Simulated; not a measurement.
How long does r²SCAN take for InP?

The system is a periodic cell of composition InP. A run at the r²SCAN level (216 atoms, 1×1×1 k mesh) took 46 s, on one NVIDIA GB300 GPU and 8 threads of an Arm Neoverse V2. Every run below took under a minute.

Cell: 216 atoms, space group F-43m, edges of 17.634 Å, angles of 90°, 25.39 Å³ per atom. Single points with forces, populations and analysis of states, computed with an electronic-structure code. Settings: a 1×1×1 k mesh; no spin polarisation. Each one ran with one NVIDIA GB300 GPU and 8 threads of an Arm Neoverse V2.

Method  Basis        Gap (eV)  Wall time  Notes
PBEsol  PAW, 420 eV  0.57      32 s       also stress
r²SCAN  PAW, 500 eV  1.11      46 s

No cost ratio is given, since the runs differ in settings.

Times are wall-clock times, each measured once on a host shared with other jobs, which makes it rough. Other jobs may have used the GPU too. The program was a development build of December 2026, and later builds may differ in speed. Gaps are read on the k mesh, which can miss the band edges. The results hold for the settings shown, and need not be converged.
